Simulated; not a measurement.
What r²SCAN and CCSD(T) cost for C4H12SSi

C4H12SSi (SMILES CC[SiH](C)SC) has 18 atoms, and is taken here as neutral and with spin multiplicity 1. A run at the CCSD(T)/def2-SVP level (152 basis functions) finished in 31 s, on 4 threads of an Arm Neoverse V1. Every run below took under a minute.

Neighbour distances include: Si–S 2.17 Å, C–S 1.84 Å, Si–C 1.89 Å, C–C 1.54 Å. Single points, run with an electronic-structure code. Hardware for each run: 4 threads of an Arm Neoverse V1.

Method   Basis                       Energy (hartree)  Correlation energy (hartree)  Wall time  Notes
MP2      def2-TZVPP (376 functions)  −846.06389        −1.01628                      12 s       14 frozen orbitals
CCSD(T)  def2-SVP (152 functions)    −845.56231        −0.92927                      31 s       14 frozen orbitals

No cost ratio is given, since the runs differ in settings.

Another geometry was used too. Neighbour distances include: Si–S 2.16 Å, C–S 1.82 Å, Si–C 1.90 Å, C–C 1.53 Å. Single point, computed with an electronic-structure code. Settings: def2-SVP (152 functions); no search from other starts. r²SCAN-D4 took 2.2 s on 4 threads of an Arm Neoverse V1. Result: energy −846.88931 hartree.

The CCSD(T)/def2-SVP run was launched with:
    dft run input.yaml --threads 4 --pin off --max-ram 7830MiB --events-out events.jsonl --progress --plain --runs-dir runs

Times are wall-clock times, each measured once on a shared host, where other jobs can slow it. The program was a development build of December 2026, and later builds may differ in speed. Unless noted, its times include a search for a lower state from other starts. Results belong to these settings; their convergence is not shown here.
